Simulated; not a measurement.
# Timings for C6H9Br3FeN3: PBE, B3LYP and more

C6H9Br3FeN3 has 22 atoms, and is taken here with a charge of +1 and with spin multiplicity 1. A run at the B3LYP-D4/def2-TZVP level (522 basis functions) finished in 3.6 s, on one NVIDIA H100 GPU and 2 threads of an AMD EPYC 7R13 (Zen 3), building on an earlier run. Every run below took under ten seconds.

Neighbour distances include: Fe–Br 2.38 to 2.43 Å, Fe–N 1.86 to 1.94 Å, C–N 1.17 Å, C–C 1.45 Å. Single points, computed with an electronic-structure code. Settings: def2-TZVP (522 functions); no search from other starts; density fitting; started from an earlier run. Each one ran with one NVIDIA H100 GPU and 2 threads of an AMD EPYC 7R13 (Zen 3).

| Method | Energy (hartree) | HOMO–LUMO gap (eV) | Wall time |
| --- | --- | --- | --- |
| PBE-D4 | −9382.66057 | – | 2.8 s |
| r²SCAN-D4 | −9384.21364 | – | 3.4 s |
| B3LYP-D4 | −9384.62725 | 1.25 | 3.6 s |
| CAM-B3LYP-D4 | −9384.69527 | 3.68 | 4.7 s |
| r²SCANh-D4 | −9384.13980 | 0.73 | 3.7 s |

No ratio to PBE-D4 is drawn for the higher levels, because of a start from an earlier run.

The B3LYP-D4 run was launched with `dft run in.yaml --threads 2 --pin off --events-out ev --progress --plain --max-ram 22528MiB --backend cuda --devices 0, --max-vram 18GiB`.

Times are wall-clock times, each measured once on a shared host, where other jobs can slow it. Other jobs may have used the GPU too. The program was a development build of December 2026, and later builds may differ in speed. Results belong to these settings; their convergence is not shown here.
